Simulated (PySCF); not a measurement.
Timings for C8H7: M06 and PBE0

C8H7 (SMILES C=[C-]c1ccccc1) has 15 atoms, and is taken here with a charge of −1 and with spin multiplicity 1. A run at the PBE0-D3(BJ)/ma-def2-SVP level (179 basis functions) needed 19 s in PySCF, on 1 thread of an Arm Neoverse N1. Every run below took under a minute.

Neighbour distances: C–C 1.31 to 1.44 Å, C–H 1.08 to 1.10 Å. Single points, computed with PySCF 2.14.0 (with in-house routines). Settings: ma-def2-SVP (179 functions); density fitting. Each one ran with 1 thread of an Arm Neoverse N1.

Method       Energy (hartree)  HOMO–LUMO gap (eV)  Wall time  Notes
M06          −308.62138        3.62                38 s       continuum solvent, dimethylsulfoxide
PBE0-D3(BJ)  −308.51204        3.98                19 s       continuum solvent, benzonitrile

No ratio is drawn from the two times, since the runs differ in settings.

Times are wall-clock times, each measured once on a shared host, where other jobs can slow it. Results belong to these settings; their convergence is not shown here.
